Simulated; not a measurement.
How long does HSE06 take for TiSi3O8?

The system is a crystal of composition TiSi3O8. A run at the HSE06 level (12 atoms, 4×4×2 k mesh) needed 51 s, on one NVIDIA H100 GPU and 2 threads of an AMD EPYC 7R13 (Zen 3).

Cell: 12 atoms, space group Cm, edges of 5.057, 5.057 and 7.107 Å, angles of 110.3°, 110.3° and 41.2°, 9.26 Å³ per atom. Single points with forces, stress and bands on a path, run with an electronic-structure code. Settings: no spin polarisation. Each one ran with one NVIDIA H100 GPU and 2 threads of an AMD EPYC 7R13 (Zen 3).

Method  Basis        k mesh  Gap (eV)  Pressure (GPa)  Largest force (eV/Å)  Wall time  Notes
PBE     PAW, 420 eV  8×8×4   2.90      7.5             0.221                 6.6 s      also fields on a grid
r²SCAN  PAW, 500 eV  8×8×4   3.26      0.0             0.004                 16 s
HSE06   PAW, 420 eV  4×4×2   4.54      −1.8            0.237                 51 s
PBE0    PAW, 420 eV  4×4×2   5.31      −1.9            0.238                 44 s

No ratio to PBE is drawn for r²SCAN, HSE06 or PBE0, since the runs differ in settings.

Starting cell: 12 atoms, space group Cm, edges of 5.120, 5.120 and 7.171 Å, angles of 110.3°, 110.3° and 41.1°, 9.56 Å³ per atom. Relaxation of cell and atoms, run with an electronic-structure code. Settings: plane waves to 500 eV with PAW; an 8×8×4 k mesh; no spin polarisation. r²SCAN took 25 s on one NVIDIA H100 GPU and 2 threads of an AMD EPYC 7R13 (Zen 3). Result: relaxed volume 9.26 Å³/atom, gap 3.26 eV.

Times are wall-clock times, each measured once on a host shared with other jobs, which makes it rough. Other jobs may have used the GPU too. The program was a development build of December 2026, and later builds may differ in speed. Gaps are read on the k mesh, which can miss the band edges. The results hold for the settings shown, and need not be converged.
